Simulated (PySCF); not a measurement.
The cost of calculations on C6H10O

C6H10O (SMILES OC1CC12CCC2) has 17 atoms, and is taken here as neutral and with spin multiplicity 1. A TDDFT calculation at the PBE0/def2-SVPD level (223 basis functions) took 29 s in PySCF, on 1 thread of an Arm Neoverse V2.

Neighbour distances: C–O 1.39 Å, C–C 1.50 to 1.54 Å, O–H 0.96 Å, C–H 1.08 to 1.09 Å. TDDFT calculations with polarisability, run with PySCF 2.14.0 (with in-house routines). Settings: density fitting. Each run used 1 thread of an Arm Neoverse V2.

Method  Basis                      Lowest singlet excitation (eV)  HOMO–LUMO gap (eV)  Wall time  Notes
OPBE    def2-SVPD (223 functions)  5.48                            5.42                31 s       3 singlets; Tamm–Dancoff
PW91    6-31G-J (124 functions)    6.36                            6.21                19 s       6 singlets
PBE0    def2-SVPD (223 functions)  6.20                            7.49                29 s       6 singlets and 2 triplets

No ratio to OPBE/def2-SVPD is drawn for PBE0/def2-SVPD, since the runs differ in settings.

Times are wall-clock times, each measured once on a host shared with other jobs, which makes it rough. The results hold for the settings shown, and need not be converged.
